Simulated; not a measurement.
# The cost of calculations on Li31InCl32

The system is a supercell of composition Li31InCl32 with a charge of +1 per cell. A run at the HSE06 level (64 atoms, 1×1×1 shifted k mesh) took 20 s, on one NVIDIA GB200 GPU and 8 threads of an Arm Neoverse V2. Every run below took under a minute.

Cell: 64 atoms, edges of 10.133 Å, angles of 90°, 16.26 Å³ per atom. Single points with forces, populations and analysis of states, computed with an electronic-structure code. Settings: a 1×1×1 shifted k mesh; spin-polarised; symmetry off. Each one ran with one NVIDIA GB200 GPU and 8 threads of an Arm Neoverse V2.

| Method | Basis | Gap (eV) | Largest force (eV/Å) | Net moment (μB) | Wall time |
| --- | --- | --- | --- | --- | --- |
| r²SCAN | PAW, 500 eV | 0.68 | 0.010 | 1.00 | 5.3 s |
| HSE06 | PAW, 420 eV | – | 0.023 | – | 20 s |

No ratio is drawn from the two times, since the runs differ in settings. At one k point in this cell, the results of HSE06 may be off.

The HSE06 run was launched with `dft run in.yaml --threads 8 --pin off --max-ram 118750MiB --runs-dir r --events-out ev --progress --plain --backend cuda --devices 0, --max-vram 170GiB`.

Each time is the wall time of a single run on a shared host, where other jobs can slow it. Other jobs may have used the GPU too. The program was a development build of December 2026, and later builds may differ in speed. With spin, its times can include a search for a lower state. Gaps lie between the cell's highest filled and lowest empty level on the k mesh. The results hold for the settings shown, and need not be converged.
